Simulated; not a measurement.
# How long does RPA@PBE take for GeN2?

GeN2 has 3 atoms, and is taken here as neutral and with spin multiplicity 5, which need not be its ground state. A run at the RPA@PBE/cc-pVDZ level (55 basis functions) needed 15 s, on 1 thread of an Arm Neoverse V1. Every run below took under a minute.

Neighbour distances: Ge–N 1.72 Å. Single points, run with an electronic-structure code. Settings: cc-pVDZ (55 functions); unrestricted. Hardware for each run: 1 thread of an Arm Neoverse V1.

| Method | Energy (hartree) | Correlation energy (hartree) | Wall time | Notes |
| --- | --- | --- | --- | --- |
| PBE | −2185.70519 | – | 9.5 s |  |
| revPBE | −2185.95834 | – | 10 s |  |
| r²SCAN | −2186.07509 | – | 25 s |  |
| HF | −2183.96787 | – | 4.8 s |  |
| B3LYP | −2186.18129 | – | 4.8 s |  |
| PBE0 | −2185.74890 | – | 6.0 s |  |
| ωB97M-V | −2185.98730 | – | 13 s |  |
| B2PLYP | −2185.61660 | – | 7.5 s | 16 frozen orbitals |
| RPA@PBE | −2184.46113 | −0.56640 | 15 s | 16 frozen orbitals |

No ratio to PBE is drawn for the higher levels, because of searches for a lower state. ⟨S²⟩ of the unrestricted determinant reaches 6.50, against 6.00 for a pure spin state.

The RPA@PBE run was launched with `dft run in.yaml --threads 1 --pin off --events-out ev --progress --plain --max-ram 2393MiB`.

Each time is the wall time of a single run on a host shared with other jobs, which makes it rough. The program was a development build of December 2026, and later builds may differ in speed. Unless noted, its times include a search for a lower state from other starts. Results belong to these settings; their convergence is not shown here.
